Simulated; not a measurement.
Timings for B5H4I: PBE, CCSD(T) and more

B5H4I has 10 atoms, and is taken here with a charge of −2 and with spin multiplicity 1. A run at the CCSD(T)/def2-SVPD level (167 basis functions) needed 43 s, on 4 threads of an Arm Neoverse V2, building on an earlier run. Every run below took under a minute.

Neighbour distances: B–I 2.31 Å, B–B 1.65 to 1.86 Å, B–H 1.22 Å. Single points, computed with an electronic-structure code. Settings: no search from other starts; core potential; started from an earlier run. Hardware for each run: 4 threads of an Arm Neoverse V2.

Method      Basis                       Energy (hartree)  Correlation energy (hartree)  HOMO–LUMO gap (eV)  Wall time  Notes
PBE-D4      def2-TZVPD (280 functions)  −424.16066        –                             0.36                4.2 s      also forces
revPBE-D4   def2-TZVPD (280 functions)  −424.40983        –                             0.22                3.9 s
r²SCAN-D4   def2-TZVPD (280 functions)  −424.40322        –                             0.78                6.0 s
PBE0-D4     def2-TZVPD (280 functions)  −424.21328        –                             1.51                4.4 s
r²SCANh-D4  def2-TZVPD (280 functions)  −424.39061        –                             1.19                7.5 s
PBE-QIDH    def2-TZVPD (280 functions)  −424.02208        –                             –                   9.0 s      9 frozen orbitals
MP2         def2-TZVPD (280 functions)  −423.39209        −1.09023                      –                   4.8 s      9 frozen orbitals
CCSD(T)     def2-SVPD (167 functions)   −422.88677        −0.71522                      –                   43 s       9 frozen orbitals

No ratio to PBE-D4/def2-TZVPD is drawn for the higher levels, since the runs differ in settings. The highest filled level lies above zero in at least one run, where the extra charge is then held only by the finite basis.

The CCSD(T)/def2-SVPD run was launched with:
    dft run in.yaml --threads 4 --pin off --events-out ev --progress --plain --max-ram 4787MiB

Each time is the wall time of a single run on a host shared with other jobs, which makes it rough. The times of the program are those of a development build of December 2026. Results belong to these settings; their convergence is not shown here.
